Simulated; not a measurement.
# What PBE and RPA@PBE cost for PtAs2H8

PtAs2H8 has 11 atoms, and is taken here as neutral and with spin multiplicity 3, which need not be its ground state. A run at the RPA@PBE/def2-TZVP level (184 basis functions) needed 8.5 s, on 4 threads of an Arm Neoverse V1, building on an earlier run. Every run below took under a minute.

Neighbour distances: Pt–As 2.41 Å, Pt–H 1.63 Å, As–H 1.51 to 1.53 Å. Single points, computed with an electronic-structure code. Settings: def2-TZVP (184 functions); unrestricted; no search from other starts; core potential; started from an earlier run. Each one ran with 4 threads of an Arm Neoverse V1.

| Method | Energy (hartree) | Correlation energy (hartree) | Wall time | Notes |
| --- | --- | --- | --- | --- |
| PBE-D4 | −4595.22366 | – | 4.3 s |  |
| revPBE-D4 | −4595.61271 | – | 4.2 s |  |
| r²SCAN-D4 | −4595.89530 | – | 10 s |  |
| CAM-B3LYP-D4 | −4596.04177 | – | 8.0 s |  |
| HSE06-D4 | −4595.30456 | – | 7.0 s |  |
| PBE0-D4 | −4595.30287 | – | 7.5 s |  |
| B2PLYP | −4594.89160 | – | 10 s | 18 frozen orbitals |
| MP2 | −4592.45895 | −1.06384 | 6.0 s | 18 frozen orbitals |
| RPA@PBE | −4592.88054 | −1.56763 | 8.5 s | 18 frozen orbitals |

No ratio to PBE-D4 is drawn for the higher levels, because of a start from an earlier run.

The RPA@PBE run was launched with `dft run in.yaml --threads 4 --pin off --events-out ev --progress --plain --max-ram 3916MiB`.

Times are wall-clock times, each measured once on a host shared with other jobs, which makes it rough. The times of the program are those of a development build of December 2026. The results hold for the settings shown, and need not be converged.
